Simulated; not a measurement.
# CH7BrGeSi at 3 levels of theory: results, times and hardware

CH7BrGeSi (SMILES [CH3][GeH]([SiH3])[Br]) has 11 atoms, and is taken here as neutral and with spin multiplicity 1. A run at the CCSD(T)/def2-SVP level (131 basis functions) needed 14 s, on 2 threads of an Intel Xeon 6975P-C (Granite Rapids). Every run below took under a minute.

Neighbour distances include: Ge–Br 2.36 Å, Ge–Si 2.40 Å, Ge–C 1.97 Å, Ge–H 1.55 Å. Single points, run with an electronic-structure code. Each one ran with 2 threads of an Intel Xeon 6975P-C (Granite Rapids).

| Method | Basis | Energy (hartree) | Correlation energy (hartree) | Wall time | Notes |
| --- | --- | --- | --- | --- | --- |
| MP2 | def2-TZVPP (267 functions) | −4979.58243 | −0.83944 | 6.3 s | 24 frozen orbitals |
| CCSD(T) | def2-SVP (131 functions) | −4978.78517 | −0.77154 | 14 s | 24 frozen orbitals |

No cost ratio is given, since the runs differ in settings.

Another geometry was used too. Neighbour distances include: Ge–Br 2.32 Å, Ge–Si 2.37 Å, Ge–C 1.99 Å, Ge–H 1.54 Å. Single point, run with an electronic-structure code. Settings: def2-SVP (131 functions); no search from other starts. r²SCAN-D4 took 3.3 s on 2 threads of an Arm Neoverse V2. Result: energy −4982.25494 hartree.

The CCSD(T)/def2-SVP run was launched with `dft run input.yaml --threads 2 --pin off --max-ram 5220MiB --events-out events.jsonl --progress --plain --runs-dir runs`.

Each time is the wall time of a single run on a host shared with other jobs, which makes it rough. The program was a development build of December 2026, and later builds may differ in speed. Unless noted, its times include a search for a lower state from other starts. Results belong to these settings; their convergence is not shown here.
